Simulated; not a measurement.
# How long does HSE06 take for BaCuTeF?

The system is a crystal of composition BaCuTeF. A run at the HSE06 level (8 atoms, 4×4×2 k mesh) needed 2.5 min, on 4 threads of an Arm Neoverse V1. Every run below took under five minutes.

Cell: 8 atoms, space group P4/nmm, edges of 4.419, 4.419 and 9.429 Å, angles of 90°, 23.01 Å³ per atom. Single points with forces, stress and bands on a path, run with an electronic-structure code. Settings: no spin polarisation. Hardware for each run: 4 threads of an Arm Neoverse V1.

| Method | Basis | k mesh | Gap (eV) | Pressure (GPa) | Largest force (eV/Å) | Wall time | Notes |
| --- | --- | --- | --- | --- | --- | --- | --- |
| PBE | PAW, 420 eV | 6×6×4 | 0.95 | 1.1 | 0.124 | 18 s | also fields on a grid |
| r²SCAN | PAW, 500 eV | 6×6×4 | 1.23 | 0.0 | 0.003 | 21 s | also fields on a grid |
| HSE06 | PAW, 420 eV | 4×4×2 | 1.95 | 0.7 | 0.187 | 2.5 min |  |
| PBE0 | PAW, 420 eV | 4×4×2 | 2.63 | 0.6 | 0.190 | 2.6 min |  |

No ratio to PBE is drawn for r²SCAN, HSE06 or PBE0, since the runs differ in settings.

Starting cell: 8 atoms, space group P4/nmm, edges of 4.440, 4.440 and 9.514 Å, angles of 90°, 23.44 Å³ per atom. Relaxation of cell and atoms, computed with an electronic-structure code. Further output: fields on a grid. Settings: plane waves to 500 eV with PAW; a 6×6×4 k mesh; no spin polarisation. r²SCAN took 98 s on 4 threads of an Arm Neoverse V1. Result: relaxed volume 23.01 Å³/atom, gap 1.23 eV.

The HSE06 run was launched with `dft run input.yaml --threads 4 --pin off --max-ram 5529MiB --backend cpu --events-out ev --progress --plain --runs-dir out`.

Each time is the wall time of a single run on a shared host, where other jobs can slow it. The program was a development build of December 2026, and later builds may differ in speed. Gaps are read on the k mesh, which can miss the band edges. Results belong to these settings; their convergence is not shown here.
